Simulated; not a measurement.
# Be2Te3 at 4 levels of theory: results, times and hardware

Be2Te3 has 5 atoms, and is taken here as neutral and with spin multiplicity 1. A run at the CCSD(T)/def2-SVPD level (129 basis functions) needed 40 s, on 4 threads of an Arm Neoverse V2, building on an earlier run.

Neighbour distances: Be–Te 2.21 to 2.46 Å, Be–Be 2.23 Å. Single points, computed with an electronic-structure code. Settings: no search from other starts; core potential. Each one ran with 4 threads of an Arm Neoverse V2.

| Method | Basis | Energy (hartree) | Correlation energy (hartree) | HOMO–LUMO gap (eV) | Wall time | Notes |
| --- | --- | --- | --- | --- | --- | --- |
| PBE-D4 | def2-TZVPD (221 functions) | −833.60970 | – | – | 3.7 s | started from an earlier run |
| r²SCAN-D4 | def2-TZVPD (221 functions) | −833.97357 | – | – | 6.5 s | started from an earlier run |
| PBE0-D4 | def2-TZVPD (221 functions) | −833.66103 | – | 0.86 | 8.5 s |  |
| CCSD(T) | def2-SVPD (129 functions) | −830.78608 | −0.47140 | – | 40 s | 12 frozen orbitals; started from an earlier run |

No ratio to PBE-D4/def2-TZVPD is drawn for r²SCAN-D4/def2-TZVPD, PBE0-D4/def2-TZVPD or CCSD(T)/def2-SVPD, because of different settings or a start from an earlier run.

The CCSD(T)/def2-SVPD run was launched with `dft run in.yaml --threads 4 --pin off --events-out ev --progress --plain --max-ram 4787MiB`.

Times are wall-clock times, each measured once on a host shared with other jobs, which makes it rough. The times of the program are those of a development build of December 2026. The results hold for the settings shown, and need not be converged.
